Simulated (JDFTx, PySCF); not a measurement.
# How long does G₀W₀@PBE0 take for GeHOF?

The system is GeHOF in a periodic box. A run at the G₀W₀@PBE0 level (4 atoms, 1×1×1 k mesh) needed 16 s in PySCF, on 2 threads of an Intel Xeon at 2.7 GHz, building on an earlier run.

Cell: 4 atoms, edges of 12.000, 11.000 and 11.000 Å, angles of 90°. Single points, run with PySCF 2.14.0. Settings: Gaussian basis 6-31g* (all-electron); a 1×1×1 k mesh; no spin polarisation; integrals read from an earlier run. Hardware for each run: 2 threads of an Intel Xeon at 2.7 GHz.

| Method | Gap (eV) | Correlation energy (eV/atom) | Wall time | Notes |
| --- | --- | --- | --- | --- |
| RPA@PBE | – | −5.743 | 22 s | 11 frozen bands; time includes a second solve with a finite-size correction |
| G₀W₀@PBE0 | 10.74 | – | 16 s | 11 frozen bands |

No ratio is drawn from the two times, because of a start from an earlier run. The 10.74 eV of G₀W₀@PBE0 is a quasiparticle gap; its starting point has 6.36 eV.

The cell is the same as above. Single point with forces, run with JDFTx 1.7.0 (patched build). Settings: plane waves to 1143 eV with PseudoDojo-SR-PBE-0.5-standard with smoothed tails; a 1×1×1 k mesh; no spin polarisation. PBE result: gap 4.36 eV, largest force 0.778 eV/Å.

The forces show that the atoms are well away from equilibrium.

The G₀W₀@PBE0 run was launched with `OMP_NUM_THREADS=2 python -u run.py > log`.

Each time is the wall time of a single run on a shared host, where other jobs can slow it. Gaps lie between the cell's highest filled and lowest empty level on the k mesh. Results belong to these settings; their convergence is not shown here.
